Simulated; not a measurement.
# How long does HSE06 take for SrHfO3?

The system is a crystal of composition SrHfO3. A run at the HSE06 level (10 atoms, 4×4×4 k mesh) finished in 2.6 min, on 4 threads of an Intel Xeon Platinum 8259CL (Cascade Lake). Every run below took under five minutes.

Cell: 10 atoms, space group P4/mbm, edges of 5.748, 5.748 and 4.151 Å, angles of 90°, 13.71 Å³ per atom. Single points with forces, stress and bands on a path, run with an electronic-structure code. Settings: no spin polarisation. Hardware for each run: 4 threads of an Intel Xeon Platinum 8259CL (Cascade Lake).
- PBE (plane waves to 420 eV with PAW; 4×4×6 mesh; also fields on a grid): 8.8 s; gap 3.77 eV, pressure 3.9 GPa, largest force 0.082 eV/Å
- r²SCAN (plane waves to 500 eV with PAW; 4×4×6 mesh): 9.3 s; gap 4.31 eV, pressure 0.0 GPa, largest force 0.000 eV/Å
- HSE06 (plane waves to 420 eV with PAW; 4×4×4 mesh; also fields on a grid): 2.6 min; gap 5.31 eV, pressure 0.1 GPa, largest force 0.010 eV/Å
- PBE0 (plane waves to 420 eV with PAW; 4×4×4 mesh): 2.7 min; gap 6.07 eV, pressure 0.1 GPa, largest force 0.013 eV/Å

No ratio to PBE is drawn for r²SCAN, HSE06 or PBE0, since the runs differ in settings.

Starting cell: 10 atoms, space group P4/mbm, edges of 5.792, 5.792 and 4.180 Å, angles of 90°, 14.03 Å³ per atom. Relaxations of cell and atoms, run with an electronic-structure code. Settings: a 4×4×6 k mesh; no spin polarisation. Each run used 4 threads of an Intel Xeon Platinum 8259CL (Cascade Lake).
- PBEsol (plane waves to 420 eV with PAW; also fields on a grid): 29 s; relaxed volume 13.55 Å³/atom, gap 3.67 eV
- r²SCAN (plane waves to 500 eV with PAW): 46 s; relaxed volume 13.71 Å³/atom, gap 4.31 eV

No ratio is drawn from the two times, since the runs differ in settings.

The HSE06 run was launched with `dft run input.yaml --threads 4 --pin off --max-ram 6451MiB --backend cpu --events-out ev --progress --plain --runs-dir out`.

Each time is the wall time of a single run on a host shared with other jobs, which makes it rough. The program was a development build of December 2026, and later builds may differ in speed. Gaps are read on the k mesh, which can miss the band edges. The results hold for the settings shown, and need not be converged.
